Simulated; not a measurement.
# Timings for CH4BCl: HF and r²SCAN

CH4BCl (SMILES [BH3-][CH+]Cl) has 7 atoms, and is taken here as neutral and with spin multiplicity 1. A run at the r²SCAN-D4/def2-SVP level (66 basis functions) finished in 1.2 s, on 1 thread of an Intel Xeon Platinum 8259CL (Cascade Lake). Every run below took under ten seconds.

Neighbour distances: C–Cl 1.68 Å, B–C 1.51 Å, C–H 1.09 Å, B–H 1.18 to 1.20 Å. Single points, computed with an electronic-structure code. Hardware for each run: 1 thread of an Intel Xeon Platinum 8259CL (Cascade Lake).
- r²SCAN-D4 (def2-SVP, 66 functions; no search from other starts): 1.2 s; energy −525.20322 hartree
- HF (STO-3G, 23 functions): 0.16 s; energy −518.54672 hartree

No cost ratio is given, since the runs differ in settings.

The r²SCAN-D4/def2-SVP run was launched with `dft run input.yaml --threads 1 --pin off --max-ram 2610MiB --events-out events.jsonl --progress --plain --runs-dir runs`.

Each time is the wall time of a single run on a shared host, where other jobs can slow it. The times of the program are those of a development build of December 2026. Unless noted, its times include a search for a lower state from other starts. The results hold for the settings shown, and need not be converged.
